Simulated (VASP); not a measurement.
How long does r²SCAN take for NpTe?

The system is a crystal of composition NpTe. A run at the r²SCAN+U level (2 atoms, 6×6×6 k mesh) finished in 8.0 min in VASP, with 1 MPI rank on an AMD EPYC 7R13 (Zen 3). Every run below took under ten minutes.

Cell: 2 atoms, space group Fm-3m, edges of 4.422 Å, angles of 60°, 30.57 Å³ per atom. Single points, run with VASP 6.6.1. Settings: plane waves to 500 eV with PAW (Np, Te); a 10×10×10 k mesh.

Method  Gap (eV)  Pressure (GPa)  Net moment (μB)  Wall time  Hardware                                                 Notes
PBE     none      −7.3            –                22 s       1 MPI rank, Intel Xeon Platinum 8488C (Sapphire Rapids)  no spin polarisation
PBEsol  none      −4.8            4.54             88 s       1 MPI rank, AMD EPYC 9R45 (Zen 5)                        spin-polarised; also populations and fields on a grid

No cost ratio is given, since the runs differ in hardware and settings. A busy host probably lengthened the run of PBEsol.

Another cell: 2 atoms, space group Fm-3m, edges of 4.500 Å, angles of 60°, 32.22 Å³ per atom. Single point with populations and fields on a grid, run with VASP 6.6.1. Settings: plane waves to 800 eV with PAW (Np, Te); a 6×6×6 k mesh; spin-polarised. r²SCAN+U (U = 3 eV on Np) took 8.0 min with 1 MPI rank on an AMD EPYC 7R13 (Zen 3). Result: no gap, pressure −1.1 GPa, net moment 4.60 μB.

The time of r²SCAN+U includes a first step with PBE, which took 2.4 min.

Each step of the r²SCAN+U run was launched with:
    mpirun -np 1 vasp_std > vasp.out

Times are wall-clock times, each measured once on a shared host, where other jobs can slow it. Some runs may not have reached the lowest state. The results hold for the settings shown, and need not be converged.
